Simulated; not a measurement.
# How long does PBE0 take for CHCuOS?

CHCuOS has 5 atoms, and is taken here as neutral and with spin multiplicity 3, which need not be its ground state. A run at the PBE0-D4/def2-TZVP level (150 basis functions) took 14 s, on 4 threads of an Arm Neoverse V2. Every run below took under a minute.

Neighbour distances: Cu–S 2.13 Å, Cu–C 1.79 Å, C–O 1.14 Å, S–H 1.36 Å. Single points, run with an electronic-structure code. Settings: def2-TZVP (150 functions); unrestricted; no search from other starts. Each run used 4 threads of an Arm Neoverse V2.

| Method | Energy (hartree) | Wall time | Notes |
| --- | --- | --- | --- |
| PBE-D4 | −2152.11290 | 4.7 s | started from an earlier run |
| r²SCAN-D4 | −2152.54864 | 12 s | started from an earlier run |
| PBE0-D4 | −2152.12301 | 14 s |  |

No ratio to PBE-D4 is drawn for r²SCAN-D4 or PBE0-D4, because of different settings or a start from an earlier run.

The PBE0-D4 run was launched with `dft run in.yaml --threads 4 --pin off --events-out ev --progress --plain --max-ram 3916MiB`.

Times are wall-clock times, each measured once on a shared host, where other jobs can slow it. The program was a development build of December 2026, and later builds may differ in speed. The results hold for the settings shown, and need not be converged.
